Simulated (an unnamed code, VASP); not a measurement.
# What PBE and HSE06 cost for Ga2Al2As4

The system is an interface cell of composition Ga2Al2As4. A run at the HSE06 level (8 atoms, 4×4×1 k mesh) took 30 min in VASP, with 1 MPI rank on an AMD EPYC 7R13 (Zen 3).

Cell: 8 atoms, edges of 3.997, 3.997 and 11.306 Å, angles of 90°. Single points with forces and stress, run with VASP 6.6.1. Settings: no spin polarisation.
- PBE (plane waves to 400 eV with PAW (Al, As, Ga_d); 6×6×2 mesh): 60 s with 1 MPI rank on an Intel Xeon; gap 1.20 eV, largest force 0.102 eV/Å
- r²SCAN (plane waves to 440 eV with PAW (Al, As, Ga_d); 6×6×2 mesh): 4.3 min with 1 MPI rank on an Intel Xeon; gap 1.67 eV, largest force 0.058 eV/Å
- HSE06 (plane waves to 400 eV with PAW (Al, As, Ga_d); 4×4×1 mesh): 30 min with 1 MPI rank on an AMD EPYC 7R13 (Zen 3); gap 2.03 eV, largest force 0.080 eV/Å

No ratio to PBE is drawn for r²SCAN or HSE06, since the runs differ in hardware or settings. The times of r²SCAN and HSE06 include a first step with PBE, which took 59 s and 38 s.

The cell is the same as above. Single points, run with the unnamed code. Settings: no spin polarisation. Hardware for each run: 4 threads of an AMD EPYC 7R43 (Zen 3).
- PBE (plane waves to 420 eV with PAW; 6×6×2 mesh): gap 1.20 eV
- r²SCAN (plane waves to 500 eV with PAW; 6×6×2 mesh; also fields on a grid): gap 1.68 eV
- HSE06 (plane waves to 420 eV with PAW; 4×4×1 mesh; started from an earlier run): gap 2.02 eV

No ratio to PBE is drawn for r²SCAN or HSE06, since the runs differ in settings.

Each step of the HSE06 (VASP) run was launched with `mpirun -np 1 vasp_std > vasp.out`.

Each time is the wall time of a single run on a shared host, where other jobs can slow it. The unnamed code was a development build of December 2026. Gaps lie between the cell's highest filled and lowest empty level on the k mesh. The results hold for the settings shown, and need not be converged.
